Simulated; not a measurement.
# Timings for CHBFLi: PBE, CCSD(T) and more

CHBFLi has 5 atoms, and is taken here as neutral and with spin multiplicity 1. A run at the CCSD(T)/def2-TZVPP level (126 basis functions) took 11 s, on 2 threads of an Arm Neoverse V1. Every run below took under a minute.

Neighbour distances include: B–F 1.31 Å, B–C 1.34 Å, Li–C 1.92 Å, Li–B 2.58 Å. Single points, computed with an electronic-structure code. Settings: def2-TZVPP (126 functions). Each one ran with 2 threads of an Arm Neoverse V1.
- PBE-D4: 1.1 s; energy −170.77395 hartree
- r²SCAN-D4: 2.6 s; energy −170.89524 hartree
- B3LYP-D4: 1.4 s; energy −171.00063 hartree
- PBE0-D4: 1.2 s; energy −170.78254 hartree, HOMO–LUMO gap 3.95 eV
- ωB97M-V: 5.5 s; energy −170.92515 hartree
- CCSD(T) (3 frozen orbitals): 11 s; energy −170.65974 hartree, correlation energy −0.58161 hartree

At the same numerical settings on the same kind of machine, r²SCAN-D4 took about 2.3 times as long as PBE-D4, ωB97M-V about 5.0 times and CCSD(T) about 9.6 times.

The CCSD(T) run was launched with `dft run in.yaml --threads 2 --pin off --events-out ev --progress --plain --max-ram 4352MiB`.

Each time is the wall time of a single run on a host shared with other jobs, which makes it rough. The program was a development build of December 2026, and later builds may differ in speed. Unless noted, its times include a search for a lower state from other starts. The results hold for the settings shown, and need not be converged.
